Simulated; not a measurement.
How long does CCSD(T) take for GaH3SeO2?

GaH3SeO2 has 7 atoms, and is taken here with a charge of +1 and with spin multiplicity 2. A run at the CCSD(T)/def2-TZVPP level (200 basis functions) finished in 13 s, on one NVIDIA H100 GPU and 2 threads of an AMD EPYC 7R13 (Zen 3).

Neighbour distances: Ga–Se 2.31 Å, Ga–O 1.77 to 1.78 Å, Se–H 1.47 Å, O–H 0.96 Å. Single points, computed with an electronic-structure code. Settings: unrestricted.

Method     Basis                       Energy (hartree)  Correlation energy (hartree)  Wall time  Hardware                                            Notes
PBE-D4     def2-TZVPP (200 functions)  −4477.68418       –                             16 s       2 threads, AMD EPYC 7R13 (Zen 3)
r²SCAN-D4  def2-TZVPP (200 functions)  −4478.39298       –                             23 s       2 threads, AMD EPYC 7R13 (Zen 3)
B3LYP-D4   def2-TZVPP (200 functions)  −4478.57313       –                             18 s       2 threads, AMD EPYC 7R13 (Zen 3)
PBE0-D4    def2-TZVPP (200 functions)  −4477.78600       –                             13 s       2 threads, AMD EPYC 7R13 (Zen 3)
ωB97M-V    def2-TZVPP (200 functions)  −4478.19335       –                             25 s       2 threads, AMD EPYC 7R13 (Zen 3)
B2PLYP     def2-TZVPP (200 functions)  −4477.64357       –                             18 s       2 threads, AMD EPYC 7R13 (Zen 3)                    20 frozen orbitals
MP2        def2-QZVPP (382 functions)  −4476.04762       −1.53303                      16 s       1 × NVIDIA H100 + 2 threads, AMD EPYC 7R13 (Zen 3)  20 frozen orbitals
CCSD(T)    def2-TZVPP (200 functions)  −4475.40844       −0.98944                      13 s       1 × NVIDIA H100 + 2 threads, AMD EPYC 7R13 (Zen 3)  20 frozen orbitals

No ratio to PBE-D4/def2-TZVPP is drawn for the higher levels, because of different hardware or settings or searches for a lower state.

The CCSD(T)/def2-TZVPP run was launched with:
    dft run in.yaml --threads 2 --pin off --events-out ev --progress --plain --max-ram 32768MiB --backend cuda --devices 0, --max-vram 18GiB

Times are wall-clock times, each measured once on a shared host, where other jobs can slow it. Other jobs may have used the GPU too. The times of the program are those of a development build of December 2026. Unless noted, its times include a search for a lower state from other starts. The results hold for the settings shown, and need not be converged.
